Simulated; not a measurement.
How long does r²SCAN take for C4H4F?

C4H4F (SMILES CC#C[CH-]F) has 9 atoms, and is taken here with a charge of −1 and with spin multiplicity 1. A run at the r²SCAN-D4/def2-SVPD level (135 basis functions) took 3.6 s, on 2 threads of an Intel Xeon at 2.5 GHz (Skylake/Cascade Lake).

Neighbour distances: C–F 1.45 Å, C–C 1.24 to 1.48 Å, C–H 1.09 to 1.10 Å. Single points, run with an electronic-structure code. Each run used 2 threads of an Intel Xeon at 2.5 GHz (Skylake/Cascade Lake).

Method     Basis                      Energy (hartree)  Wall time  Notes
r²SCAN-D4  def2-SVPD (135 functions)  −254.25947        3.6 s      no search from other starts
HF         STO-3G (29 functions)      −249.66913        0.26 s

No cost ratio is given, since the runs differ in settings.

The r²SCAN-D4/def2-SVPD run was launched with:
    dft run input.yaml --threads 2 --pin off --max-ram 4350MiB --events-out events.jsonl --progress --plain --runs-dir runs

Each time is the wall time of a single run on a shared host, where other jobs can slow it. The times of the program are those of a development build of December 2026. Unless noted, its times include a search for a lower state from other starts. The results hold for the settings shown, and need not be converged.
